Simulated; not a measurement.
# C5H3ClF3N: results and run times by method

C5H3ClF3N (SMILES FC(F)(F)c1c[nH]c(Cl)c1) has 13 atoms, and is taken here as neutral and with spin multiplicity 1. A run at the CCSD(T)/def2-SVP level (159 basis functions) took 4.2 min, on 2 threads of an Intel Xeon at 2.5 GHz (Skylake/Cascade Lake).

Neighbour distances include: C–Cl 1.71 Å, C–F 1.34 Å, C–N 1.36 to 1.37 Å, C–C 1.37 to 1.49 Å. Single points, computed with an electronic-structure code. Hardware for each run: 2 threads of an Intel Xeon at 2.5 GHz (Skylake/Cascade Lake).
- MP2 (def2-TZVPP, 363 functions; 14 frozen orbitals): 71 s; energy −1005.49938 hartree, correlation energy −1.91419 hartree
- CCSD(T) (def2-SVP, 159 functions; 14 frozen orbitals): 4.2 min; energy −1004.35817 hartree, correlation energy −1.57838 hartree

No ratio is drawn from the two times, since the runs differ in settings.

Another geometry was used too. Neighbour distances include: C–Cl 1.70 Å, C–F 1.34 to 1.35 Å, C–N 1.35 to 1.36 Å, C–C 1.37 to 1.49 Å. Single point, run with an electronic-structure code. Settings: def2-SVP (159 functions); no search from other starts. r²SCAN-D4 took 6.9 s on 2 threads of an Intel Xeon at 2.5 GHz (Skylake/Cascade Lake). Result: energy −1005.98074 hartree, HOMO–LUMO gap 5.25 eV.

The CCSD(T)/def2-SVP run was launched with `dft run input.yaml --threads 2 --pin off --max-ram 5220MiB --events-out events.jsonl --progress --plain --runs-dir runs`.

Each time is the wall time of a single run on a host shared with other jobs, which makes it rough. The times of the program are those of a development build of December 2026. Unless noted, its times include a search for a lower state from other starts. The results hold for the settings shown, and need not be converged.
